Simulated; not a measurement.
Timings for C3H2LiN: HF and r²SCAN

C3H2LiN (SMILES [Li][N]=CC#C) has 7 atoms, and is taken here as neutral and with spin multiplicity 1. A run at the r²SCAN-D4/def2-SVP level (75 basis functions) finished in 3.0 s, on 1 thread of an Arm Neoverse N1. Every run below took under ten seconds.

Neighbour distances: C–N 1.24 Å, C–C 1.20 to 1.44 Å, Li–N 1.69 Å, C–H 1.05 to 1.11 Å. Single points, run with an electronic-structure code. Each run used 1 thread of an Arm Neoverse N1.

Method     Basis                    Energy (hartree)  Wall time  Notes
r²SCAN-D4  def2-SVP (75 functions)  −177.46072        3.0 s      no search from other starts
HF         STO-3G (27 functions)    −174.32389        0.36 s

No cost ratio is given, since the runs differ in settings.

The r²SCAN-D4/def2-SVP run was launched with:
    dft run input.yaml --threads 1 --pin off --max-ram 2610MiB --events-out events.jsonl --progress --plain --runs-dir runs

Each time is the wall time of a single run on a host shared with other jobs, which makes it rough. The program was a development build of December 2026, and later builds may differ in speed. Unless noted, its times include a search for a lower state from other starts. Results belong to these settings; their convergence is not shown here.
